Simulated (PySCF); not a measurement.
C9H9LaO6: results and run times by method

C9H9LaO6 has 25 atoms, and is taken here as neutral and with spin multiplicity 1. A run at the ωB97X level (288 basis functions) needed 48 s in PySCF, on 8 threads of an Arm Neoverse V1, building on an earlier run.

Neighbour distances include: La–O 2.44 Å, La–C 3.48 Å, C–O 1.27 Å, C–C 1.41 Å. Single points with forces, computed with PySCF 2.14.0. Settings: La lcecp-1-SVP with ECP46, O def2-SVP, C def2-SVP, H def2-SVP (288 functions); density fitting; started from an earlier run. Hardware for each run: 8 threads of an Arm Neoverse V1.

Method  Energy (hartree)  HOMO–LUMO gap (eV)  Wall time
PBE     −830.09859        3.19                28 s
revPBE  −830.78973        3.22                28 s
r²SCAN  −830.56450        3.55                45 s
ωB97X   −830.76545        9.46                48 s

No ratio to PBE is drawn for r²SCAN or ωB97X, because of a start from an earlier run.

The ωB97X run was launched with:
    OMP_NUM_THREADS=8 python run.py

Each time is the wall time of a single run on a host shared with other jobs, which makes it rough. Results belong to these settings; their convergence is not shown here.
